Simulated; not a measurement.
# How long does CCSD(T) take for C2H6OSn?

C2H6OSn has 10 atoms, and is taken here as neutral and with spin multiplicity 1. A run at the CCSD(T)/def2-TZVPP level (227 basis functions) finished in 2.7 min, on 4 threads of an Arm Neoverse V1.

Neighbour distances include: Sn–O 2.00 Å, Sn–C 2.14 to 2.56 Å, C–O 1.43 Å, C–C 1.54 Å. Single points, computed with an electronic-structure code. Settings: core potential. Each run used 4 threads of an Arm Neoverse V1.

| Method | Basis | Energy (hartree) | Correlation energy (hartree) | HOMO–LUMO gap (eV) | Dipole (D) | Wall time | Notes |
| --- | --- | --- | --- | --- | --- | --- | --- |
| PBE-D4 | def2-TZVPP (227 functions) | −369.18153 | – | 3.83 | 2.35 | 2.4 s | also forces |
| r²SCAN-D4 | def2-TZVPP (227 functions) | −369.36454 | – | 4.40 | 2.44 | 4.9 s | also forces |
| PBE0-D4 | def2-TZVPP (227 functions) | −369.20176 | – | 6.11 | – | 2.7 s |  |
| ωB97M-V | def2-TZVPP (227 functions) | −369.25041 | – | 9.99 | 2.57 | 11 s | also forces |
| ωB97X-V | def2-TZVPP (227 functions) | −369.30479 | – | 10.37 | – | 7.5 s |  |
| B2PLYP | def2-TZVPP (227 functions) | −369.03335 | – | – | – | 5.5 s | 7 frozen orbitals |
| MP2 | def2-QZVPP (433 functions) | −368.63312 | −1.16552 | – | – | 19 s | 7 frozen orbitals |
| CCSD(T) | def2-TZVPP (227 functions) | −368.42568 | −0.96772 | – | – | 2.7 min | 7 frozen orbitals |

At the same numerical settings on the same kind of machine, r²SCAN-D4/def2-TZVPP took about 2.0 times as long as PBE-D4/def2-TZVPP, and ωB97M-V/def2-TZVPP about 4.6 times. No ratio to PBE-D4/def2-TZVPP is drawn for the other higher levels, since the runs differ in settings.

The CCSD(T)/def2-TZVPP run was launched with `dft run in.yaml --threads 4 --pin off --events-out ev --progress --plain --max-ram 10444MiB`.

Each time is the wall time of a single run on a host shared with other jobs, which makes it rough. The times of the program are those of a development build of December 2026. Unless noted, its times include a search for a lower state from other starts. Results belong to these settings; their convergence is not shown here.
